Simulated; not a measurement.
# What LDA and r²SCAN cost for P

The system is a crystal of composition P. A relaxation of cell and atoms at the r²SCAN level (1 atom, 10×10×10 k mesh) took 2.3 min, on 1 thread of an Intel Xeon Platinum 8259CL (Cascade Lake). Every run below took under five minutes.

Starting cell: 1 atom, space group P4/mmm, edges of 4.273, 4.273 and 4.378 Å, angles of 90°, 79.93 Å³ per atom. Relaxations of cell and atoms, computed with an electronic-structure code. Settings: a 10×10×10 k mesh; no spin polarisation.
- LDA (plane waves to 420 eV with PAW): 60 s on 1 thread of an Arm Neoverse V2; relaxed volume 14.01 Å³/atom, no gap
- PBEsol-D3(BJ) (plane waves to 420 eV with PAW): 45 s on 1 thread of an Arm Neoverse V2; relaxed volume 13.68 Å³/atom, no gap
- r²SCAN (plane waves to 500 eV with PAW; also fields on a grid): 2.3 min on 1 thread of an Intel Xeon Platinum 8259CL (Cascade Lake); relaxed volume 14.42 Å³/atom, no gap

No ratio to LDA is drawn for r²SCAN, since the runs differ in hardware and settings.

The r²SCAN run was launched with `dft run input.yaml --threads 1 --pin off --max-ram 2560MiB --backend cpu --events-out ev --progress --plain --runs-dir out`.

Times are wall-clock times, each measured once on a shared host, where other jobs can slow it. The program was a development build of December 2026, and later builds may differ in speed. The results hold for the settings shown, and need not be converged.
